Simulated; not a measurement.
# How long does r²SCAN take for KTe?

The system is a crystal of composition KTe. A relaxation of cell and atoms at the r²SCAN+rVV10 level (4 atoms, 6×6×4 k mesh) needed 81 s, on 2 threads of an AMD EPYC 7R13 (Zen 3). Every run below took under five minutes.

Starting cell: 4 atoms, space group Cmcm, edges of 6.181, 6.181 and 5.788 Å, angles of 90°, 90° and 129.4°, 42.73 Å³ per atom. Relaxation of cell and atoms, run with an electronic-structure code. Further output: fields on a grid. Settings: plane waves to 500 eV with PAW; a 6×6×4 k mesh; no spin polarisation. r²SCAN+rVV10 took 81 s on 2 threads of an AMD EPYC 7R13 (Zen 3). Result: relaxed volume 42.96 Å³/atom, no gap.

Starting cell: 4 atoms, space group Cmcm, edges of 7.188, 7.188 and 5.237 Å, angles of 90°, 90° and 141.5°, 42.13 Å³ per atom. Relaxation of cell and atoms, computed with an electronic-structure code. Settings: plane waves to 420 eV with PAW; a 6×6×4 k mesh; no spin polarisation. PBEsol took 57 s on 2 threads of an AMD EPYC 7R13 (Zen 3). Result: relaxed volume 42.73 Å³/atom, no gap.

The r²SCAN+rVV10 run was launched with `dft run input.yaml --threads 2 --pin off --max-ram 20275MiB --backend cpu --events-out ev --progress --plain --runs-dir out`.

Each time is the wall time of a single run on a host shared with other jobs, which makes it rough. The program was a development build of December 2026, and later builds may differ in speed. Results belong to these settings; their convergence is not shown here.
